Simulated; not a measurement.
# What PBEsol and HSE06 cost for InSi31C32H

The system is a supercell of composition InSi31C32H. A run at the HSE06 level (65 atoms, 1×1×1 shifted k mesh) finished in 2.3 min, on 7 threads of an Arm Neoverse V2. Every run below took under five minutes.

Starting cell: 65 atoms, edges of 8.714 Å, angles of 90°, 10.18 Å³ per atom. Relaxation of the atoms, run with an electronic-structure code. Further output: populations. Settings: plane waves to 420 eV with PAW; a 1×1×1 shifted k mesh; no spin polarisation; symmetry off. PBEsol took 69 s on 7 threads of an Arm Neoverse V2. Result: gap 2.10 eV.

Cell: 65 atoms, edges of 8.714 Å, angles of 90°, 10.18 Å³ per atom. Its atoms' positions may differ from those above. Single point with forces, populations and analysis of states, computed with an electronic-structure code. Settings: plane waves to 420 eV with PAW; a 1×1×1 shifted k mesh; no spin polarisation; symmetry off. HSE06 took 2.3 min on 7 threads of an Arm Neoverse V2. Result: largest force 0.484 eV/Å.

At one k point in this cell, the results of HSE06 may be off.

The HSE06 run was launched with `dft run in.yaml --threads 7 --pin off --max-ram 26600MiB --runs-dir r --events-out ev --progress --plain`.

Times are wall-clock times, each measured once on a host shared with other jobs, which makes it rough. The program was a development build of December 2026, and later builds may differ in speed. Gaps lie between the cell's highest filled and lowest empty level on the k mesh. The 1×1×1 mesh is coarse, and a denser one would cost more. Results belong to these settings; their convergence is not shown here.
